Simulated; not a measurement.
# What HF and r²SCAN cost for C2H5F3Si

C2H5F3Si (SMILES C=CF.F[SiH2]F) has 11 atoms, and is taken here as neutral and with spin multiplicity 1. A run at the r²SCAN-D4/def2-SVP level (113 basis functions) finished in 1.0 s, on 2 threads of an Intel Xeon 6975P-C (Granite Rapids).

Neighbour distances include: Si–F 1.60 Å, C–F 1.35 Å, C–C 1.31 Å, Si–H 1.44 Å. No bond of normal length joins C2H3F and SiH2F2, which come within 2.91 Å. Single points, run with an electronic-structure code. Each run used 2 threads of an Intel Xeon 6975P-C (Granite Rapids).

| Method | Basis | Energy (hartree) | HOMO–LUMO gap (eV) | Wall time | Notes |
| --- | --- | --- | --- | --- | --- |
| r²SCAN-D4 | def2-SVP (113 functions) | −667.72210 | 6.20 | 1.0 s | no search from other starts |
| HF | STO-3G (39 functions) | −657.40004 | – | 0.12 s |  |

No cost ratio is given, since the runs differ in settings.

The r²SCAN-D4/def2-SVP run was launched with `dft run input.yaml --threads 2 --pin off --max-ram 4350MiB --events-out events.jsonl --progress --plain --runs-dir runs`.

Times are wall-clock times, each measured once on a host shared with other jobs, which makes it rough. The program was a development build of December 2026, and later builds may differ in speed. Unless noted, its times include a search for a lower state from other starts. The results hold for the settings shown, and need not be converged.
